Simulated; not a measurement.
# LaGa3: results and run times by method

The system is a crystal of composition LaGa3. A run at the r²SCAN level (4 atoms, 8×8×8 k mesh) took 8.8 s, on 2 threads of an Arm Neoverse V2.

Cell: 4 atoms, space group Pm-3m, edges of 4.472 Å, angles of 90°, 22.37 Å³ per atom. Single points with forces, stress and populations, run with an electronic-structure code. Settings: an 8×8×8 k mesh; no spin polarisation. Each run used 2 threads of an Arm Neoverse V2.
- LDA (plane waves to 420 eV with PAW): 3.1 s; no gap, pressure −5.0 GPa
- PBEsol (plane waves to 420 eV with PAW): 3.1 s; no gap, pressure −3.2 GPa
- r²SCAN (plane waves to 500 eV with PAW; also fields on a grid): 8.8 s; no gap, pressure −1.0 GPa

No ratio to LDA is drawn for r²SCAN, since the runs differ in settings.

The r²SCAN run was launched with `dft run input.yaml --threads 2 --pin off --max-ram 2662MiB --backend cpu --events-out ev --progress --plain --runs-dir out`.

Each time is the wall time of a single run on a host shared with other jobs, which makes it rough. The program was a development build of December 2026, and later builds may differ in speed. Results belong to these settings; their convergence is not shown here.
